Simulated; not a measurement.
# Timings for CH6NOS: HF and r²SCAN

CH6NOS (SMILES S.[H][O+]=CN) has 10 atoms, and is taken here with a charge of +1 and with spin multiplicity 1. A run at the r²SCAN-D4/def2-SVP level (90 basis functions) needed 1.2 s, on 1 thread of an Intel Xeon Platinum 8488C (Sapphire Rapids).

Neighbour distances include: C–O 1.29 Å, C–N 1.30 Å, S–H 1.33 Å, O–H 0.97 Å. No bond of normal length joins CH4NO and H2S, which come within 2.78 Å. Single points, run with an electronic-structure code. Each run used 1 thread of an Intel Xeon Platinum 8488C (Sapphire Rapids).
- r²SCAN-D4 (def2-SVP, 90 functions; no search from other starts): 1.2 s; energy −569.25412 hartree
- HF (STO-3G, 30 functions): 0.16 s; energy −561.42317 hartree

No cost ratio is given, since the runs differ in settings.

The r²SCAN-D4/def2-SVP run was launched with `dft run input.yaml --threads 1 --pin off --max-ram 2610MiB --events-out events.jsonl --progress --plain --runs-dir runs`.

Each time is the wall time of a single run on a shared host, where other jobs can slow it. The times of the program are those of a development build of December 2026. Unless noted, its times include a search for a lower state from other starts. Results belong to these settings; their convergence is not shown here.
